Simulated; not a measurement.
# W2MoC4: results and run times by method

The system is a crystal of composition W2MoC4. A run at the r²SCAN level (7 atoms, 8×8×8 k mesh) took 19 s, on 1 thread of an Intel Xeon at 2.7 GHz. Every run below took under five minutes.

Cell: 7 atoms, space group P4/mmm, edges of 4.290, 4.290 and 4.279 Å, angles of 90°, 11.25 Å³ per atom. Single points with forces and stress, run with an electronic-structure code. Settings: an 8×8×8 k mesh; no spin polarisation. Each run used 1 thread of an Intel Xeon at 2.7 GHz.

| Method | Basis | Gap (eV) | Pressure (GPa) | Wall time | Notes |
| --- | --- | --- | --- | --- | --- |
| PBE | PAW, 420 eV | none | 0.0 | 1.9 min | also bands on a path, DOS, Bader charges, populations and fields on a grid |
| r²SCAN | PAW, 500 eV | none | −2.8 | 19 s |  |

No ratio is drawn from the two times, since the runs differ in settings.

The r²SCAN run was launched with `dft run input.yaml --threads 1 --pin off --max-ram 2560MiB --backend cpu --events-out ev --progress --plain --runs-dir out`.

Times are wall-clock times, each measured once on a host shared with other jobs, which makes it rough. The times of the program are those of a development build of December 2026. Results belong to these settings; their convergence is not shown here.
